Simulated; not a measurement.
What PBE and CCSD(T) cost for C8O8Rh2

C8O8Rh2 has 18 atoms, and is taken here as neutral and with spin multiplicity 1. A run at the CCSD(T)/def2-SVP level (286 basis functions) took 58 s, on one NVIDIA H100 GPU and 2 threads of an AMD EPYC 7R13 (Zen 3), building on an earlier run. Every run below took under a minute.

Neighbour distances: Rh–Rh 2.83 Å, Rh–C 1.93 to 1.94 Å, C–O 1.16 Å. Single points, computed with an electronic-structure code. Settings: no search from other starts.

Method     Basis                      Energy (hartree)  Correlation energy (hartree)  HOMO–LUMO gap (eV)  Wall time  Hardware                                            Notes
BLYP-D4    def2-TZVP (576 functions)  −1128.30241       –                             2.56                17 s       1 × NVIDIA H100 + 2 threads, AMD EPYC 7R13 (Zen 3)  density fitting; core potential; started from an earlier run
PBE-D4     def2-TZVP (576 functions)  −1127.53964       –                             2.63                17 s       1 × NVIDIA H100 + 2 threads, AMD EPYC 7R13 (Zen 3)  density fitting; core potential; started from an earlier run; also forces
r²SCAN-D4  def2-TZVP (576 functions)  −1128.04994       –                             2.80                19 s       1 × NVIDIA H100 + 2 threads, AMD EPYC 7R13 (Zen 3)  density fitting; core potential; started from an earlier run
HF         STO-3G (134 functions)     −10169.53561      –                             10.05               10 s       2 threads, AMD EPYC 7R13 (Zen 3)
PBE0-D4    def2-TZVP (576 functions)  −1127.35020       –                             4.27                25 s       1 × NVIDIA H100 + 2 threads, AMD EPYC 7R13 (Zen 3)  density fitting; core potential; started from an earlier run
MP2        def2-TZVP (576 functions)  −1126.05260       −4.32529                      –                   25 s       1 × NVIDIA H100 + 2 threads, AMD EPYC 7R13 (Zen 3)  16 frozen orbitals; core potential; started from an earlier run
CCSD(T)    def2-SVP (286 functions)   −1124.06412       −3.49619                      –                   58 s       1 × NVIDIA H100 + 2 threads, AMD EPYC 7R13 (Zen 3)  16 frozen orbitals; core potential; started from an earlier run

No ratio to PBE-D4/def2-TZVP is drawn for the higher levels, since the runs differ in settings. A busy host probably lengthened several of these runs.

The CCSD(T)/def2-SVP run was launched with:
    dft run in.yaml --threads 2 --pin off --events-out ev --progress --plain --max-ram 32768MiB --backend cuda --devices 0, --max-vram 18GiB

Each time is the wall time of a single run on a shared host, where other jobs can slow it. Other jobs may have used the GPU too. The program was a development build of December 2026, and later builds may differ in speed. The results hold for the settings shown, and need not be converged.
